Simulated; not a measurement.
# What PBE and HSE06 cost for Al48N47H

The system is a supercell of composition Al48N47H. A run at the HSE06 level (96 atoms, 1×1×1 shifted k mesh) finished in 32 s, on one NVIDIA H100 GPU and 4 threads of an AMD EPYC 7R13 (Zen 3), building on an earlier run. Every run below took under a minute.

Cell: 96 atoms, edges of 10.843, 10.843 and 10.036 Å, angles of 90°, 90° and 120°, 10.65 Å³ per atom. Single points with forces, run with an electronic-structure code. Settings: no spin polarisation. Each one ran with one NVIDIA H100 GPU and 4 threads of an AMD EPYC 7R13 (Zen 3).

| Method | Basis | k mesh | Gap (eV) | Largest force (eV/Å) | Wall time | Notes |
| --- | --- | --- | --- | --- | --- | --- |
| PBE | PAW, 420 eV | 2×2×2 shifted | 2.19 | 0.044 | 15 s | started from an earlier run; also populations and analysis of states |
| r²SCAN | PAW, 500 eV | 1×1×1 shifted | 2.57 | 0.250 | 18 s |  |
| HSE06 | PAW, 420 eV | 1×1×1 shifted | 3.05 | 0.274 | 32 s | started from an earlier run; also populations and analysis of states |

No ratio to PBE is drawn for r²SCAN or HSE06, since the runs differ in settings.

Times are wall-clock times, each measured once on a shared host, where other jobs can slow it. Other jobs may have used the GPU too. The program was a development build of December 2026, and later builds may differ in speed. Gaps lie between the cell's highest filled and lowest empty level on the k mesh. The results hold for the settings shown, and need not be converged.
